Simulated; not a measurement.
# Timings for CH4FN2: HF and r²SCAN

CH4FN2 has 8 atoms, and is taken here with a charge of −1 and with spin multiplicity 1. A run at the r²SCAN-D4/def2-SVPD level (115 basis functions) took 1.5 s, on 2 threads of an Arm Neoverse V1.

Neighbour distances: C–F 1.59 Å, C–N 1.26 to 1.27 Å, N–H 1.01 Å. No bond of normal length joins CH2FN2, H and H, which come within 0.81 Å. Single points, run with an electronic-structure code. Each one ran with 2 threads of an Arm Neoverse V1.

| Method | Basis | Energy (hartree) | Wall time | Notes |
| --- | --- | --- | --- | --- |
| r²SCAN-D4 | def2-SVPD (115 functions) | −249.54963 | 1.5 s | no search from other starts |
| HF | STO-3G (24 functions) | −244.95120 | 0.08 s |  |

No ratio is drawn from the two times, since the runs differ in settings.

The r²SCAN-D4/def2-SVPD run was launched with `dft run input.yaml --threads 2 --pin off --max-ram 4350MiB --events-out events.jsonl --progress --plain --runs-dir runs`.

Times are wall-clock times, each measured once on a shared host, where other jobs can slow it. The program was a development build of December 2026, and later builds may differ in speed. Unless noted, its times include a search for a lower state from other starts. The results hold for the settings shown, and need not be converged.
